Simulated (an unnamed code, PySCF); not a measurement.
# C2H9SSi: results and run times by method

C2H9SSi (SMILES C[S+](C)[SiH3]) has 13 atoms, and is taken here with a charge of +1 and with spin multiplicity 1. A run at the CCSD(T)/def2-SVP level (109 basis functions) finished in 14 s in the unnamed code, on 1 thread of an Arm Neoverse V1.

Neighbour distances: Si–S 2.27 Å, C–S 1.84 Å, Si–H 1.47 to 1.48 Å, C–H 1.09 Å. Single points, run with the unnamed code. Each one ran with 1 thread of an Arm Neoverse V1.

| Method | Basis | Energy (hartree) | Correlation energy (hartree) | Wall time | Notes |
| --- | --- | --- | --- | --- | --- |
| MP2 | def2-TZVPP (272 functions) | −767.91868 | −0.65337 | 12 s | 12 frozen orbitals |
| CCSD(T) | def2-SVP (109 functions) | −767.53639 | −0.60829 | 14 s | 12 frozen orbitals |

No ratio is drawn from the two times, since the runs differ in settings.

Another geometry was used too. Neighbour distances: Si–S 2.26 Å, C–S 1.81 Å, Si–H 1.48 Å, C–H 1.10 Å. NMR calculation, run with PySCF 2.14.0 (with in-house routines). Settings: pcSseg-1 (127 functions); density fitting; revPBE. Result: mean C shielding 153.9 ppm, mean H shielding 27.82 ppm, HOMO–LUMO gap 6.45 eV.

Another geometry was used too. Neighbour distances: Si–S 2.31 Å, C–S 1.81 Å, Si–H 1.45 to 1.46 Å, C–H 1.09 Å. Single point, run with the unnamed code. Settings: def2-SVP (109 functions); no search from other starts. r²SCAN-D4 took 3.9 s on 1 thread of an Arm Neoverse V1. Result: energy −768.66784 hartree.

The CCSD(T)/def2-SVP run was launched with `dft run input.yaml --threads 1 --pin off --max-ram 2610MiB --events-out events.jsonl --progress --plain --runs-dir runs`.

Each time is the wall time of a single run on a host shared with other jobs, which makes it rough. The unnamed code was a development build of December 2026, and later builds may differ in speed. Unless noted, its times include a search for a lower state from other starts. Results belong to these settings; their convergence is not shown here.
